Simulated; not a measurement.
# How long does CCSD(T) take for Si2O4?

Si2O4 has 6 atoms, and is taken here as neutral and with spin multiplicity 1. A run at the CCSD(T)/def2-TZVPP level (208 basis functions) took 2.4 min, on 2 threads of an Arm Neoverse V2, building on an earlier run. Every run below took under five minutes.

Neighbour distances: Si–Si 2.40 Å, Si–O 1.51 to 1.68 Å. Single points, computed with an electronic-structure code. Settings: no search from other starts. Each run used 2 threads of an Arm Neoverse V2.

| Method | Basis | Energy (hartree) | Correlation energy (hartree) | HOMO–LUMO gap (eV) | Wall time | Notes |
| --- | --- | --- | --- | --- | --- | --- |
| LDA | def2-TZVP (198 functions) | −875.81114 | – | 3.83 | 1.4 s | started from an earlier run |
| PBE-D4 | def2-TZVP (198 functions) | −879.62525 | – | 3.89 | 2.5 s | started from an earlier run |
| B97M-V | def2-TZVP (198 functions) | −879.97383 | – | 4.55 | 9.5 s | started from an earlier run |
| r²SCAN-D4 | def2-TZVP (198 functions) | −880.02645 | – | 4.50 | 5.5 s | started from an earlier run |
| HF | 6-31G (62 functions) | −877.08473 | – | 13.49 | 0.30 s |  |
| BHLYP-D4 | def2-TZVP (198 functions) | −880.06863 | – | 8.75 | 3.9 s | started from an earlier run |
| PBE0-D4 | def2-TZVP (198 functions) | −879.65131 | – | 6.37 | 3.7 s | started from an earlier run |
| ωB97X-V | def2-TZVP (198 functions) | −880.00851 | – | 10.96 | 9.5 s | started from an earlier run |
| PBE0-DH | 6-31G* (92 functions) | −879.34073 | – | – | 2.6 s | 14 frozen orbitals |
| MP2 | def2-TZVP (198 functions) | −878.78095 | −1.14548 | – | 3.2 s | 14 frozen orbitals; started from an earlier run |
| RPA@PBE | def2-TZVP (198 functions) | −879.25509 | −1.71356 | – | 6.0 s | 14 frozen orbitals; started from an earlier run |
| CCSD(T) | def2-TZVPP (208 functions) | −878.82196 | −1.18590 | – | 2.4 min | 14 frozen orbitals; started from an earlier run |

No ratio to PBE-D4/def2-TZVP is drawn for the higher levels, because of different settings or a start from an earlier run.

The CCSD(T)/def2-TZVPP run was launched with `dft run in.yaml --threads 2 --pin off --events-out ev --progress --plain --max-ram 4352MiB`.

Each time is the wall time of a single run on a host shared with other jobs, which makes it rough. The times of the program are those of a development build of December 2026. The results hold for the settings shown, and need not be converged.
